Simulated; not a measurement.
# Timings for HfGa15O24: PBE, HSE06 and more

The system is a supercell of composition HfGa15O24. A run at the HSE06 level (40 atoms, 1×1×1 shifted k mesh) took 2.8 min, on 8 threads of an AMD EPYC 7R43 (Zen 3), building on an earlier run. Every run below took under five minutes.

Cell: 40 atoms, edges of 5.399, 10.798 and 10.798 Å, angles of 55.9°, 10.06 Å³ per atom. Single points with forces, run with an electronic-structure code. Settings: a 1×1×1 shifted k mesh; spin-polarised; total moment held. Each run used 8 threads of an AMD EPYC 7R43 (Zen 3).

| Method | Basis | Gap (eV) | Largest force (eV/Å) | Net moment (μB) | Wall time | Notes |
| --- | --- | --- | --- | --- | --- | --- |
| PBE | PAW (an earlier set), 550 eV | 0.07 | 0.014 | 1.00 | 14 s |  |
| r²SCAN | PAW (an earlier set), 500 eV | 0.11 | 0.077 | 1.00 | 24 s |  |
| HSE06 | PAW (an earlier set), 420 eV | 0.52 | 0.133 | 1.00 | 2.8 min | started from an earlier run; also populations, field gradients and analysis of states |

No ratio to PBE is drawn for r²SCAN or HSE06, since the runs differ in settings. At one k point in this cell, the results of HSE06 may be off.

The HSE06 run was launched with `dft run input.yaml --threads 8 --pin off --max-ram 18841MiB --backend cpu --events-out ev --progress --plain --runs-dir out`.

Each time is the wall time of a single run on a host shared with other jobs, which makes it rough. The program was a development build of December 2026, and later builds may differ in speed. With spin, its times can include a search for a lower state. Gaps lie between the cell's highest filled and lowest empty level on the k mesh. The 1×1×1 mesh is coarse, and a denser one would cost more. Results belong to these settings; their convergence is not shown here.
